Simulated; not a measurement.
# The cost of calculations on CH3SSi

CH3SSi has 6 atoms, and is taken here as neutral and with spin multiplicity 2. A run at the CCSD(T)/def2-TZVPP level (157 basis functions) took 57 s, on 2 threads of an Arm Neoverse V2. Every run below took under a minute.

Neighbour distances include: Si–S 2.08 Å, C–S 1.86 Å, Si–C 1.85 Å, Si–H 1.50 Å. Single points, computed with an electronic-structure code. Settings: def2-TZVPP (157 functions); unrestricted. Each run used 2 threads of an Arm Neoverse V2.

| Method | Energy (hartree) | Correlation energy (hartree) | Wall time | Notes |
| --- | --- | --- | --- | --- |
| PBE-D4 | −727.21704 | – | 2.6 s |  |
| r²SCAN-D4 | −727.50877 | – | 6.5 s |  |
| B3LYP-D4 | −727.62789 | – | 3.7 s |  |
| PBE0-D4 | −727.27926 | – | 3.9 s |  |
| ωB97M-V | −727.51466 | – | 13 s |  |
| CCSD(T) | −726.56904 | −0.49973 | 57 s | 11 frozen orbitals |

No ratio to PBE-D4 is drawn for the higher levels, because of different settings or searches for a lower state.

The CCSD(T) run was launched with `dft run in.yaml --threads 2 --pin off --events-out ev --progress --plain --max-ram 4352MiB`.

Each time is the wall time of a single run on a host shared with other jobs, which makes it rough. The program was a development build of December 2026, and later builds may differ in speed. Unless noted, its times include a search for a lower state from other starts. The results hold for the settings shown, and need not be converged.
